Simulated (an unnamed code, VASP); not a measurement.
The cost of calculations on CdO2

The system is a crystal of composition CdO2. A relaxation of cell and atoms at the r²SCAN+rVV10 level (6 atoms, 12×12×4 k mesh) took 2.5 h in VASP, with 1 MPI rank on an AMD EPYC (Zen 5).

Starting cell: 6 atoms, space group P6_3/mmc, edges of 3.692, 3.692 and 7.293 Å, angles of 90°, 90° and 120°, 14.34 Å³ per atom. Relaxation of cell and atoms, computed with VASP 6.6.1. Settings: plane waves to 660 eV with PAW (Cd, O); a 12×12×4 k mesh; no spin polarisation. r²SCAN+rVV10 took 2.5 h with 1 MPI rank on an AMD EPYC (Zen 5). Result: relaxed volume 14.03 Å³/atom, gap 0.59 eV.

The time of r²SCAN+rVV10 includes a first relaxation with PBE, which took 29 min.

Starting cell: 12 atoms, space group P1, edges of 3.710, 7.417 and 7.317 Å, angles of 90.9°, 89.5° and 120.1°, 14.51 Å³ per atom. Relaxation of cell and atoms, computed with the unnamed code. Settings: plane waves to 420 eV with PAW; a 6×6×4 k mesh; no spin polarisation; PBEsol. Result: relaxed volume 12.59 Å³/atom, gap 0.79 eV.

Each step of the r²SCAN+rVV10 run was launched with:
    mpirun -np 1 vasp_std > vasp.out

Times are wall-clock times, each measured once on a host shared with other jobs, which makes it rough. The unnamed code was a development build of December 2026. Gaps are read on the k mesh, which can miss the band edges. The results hold for the settings shown, and need not be converged.
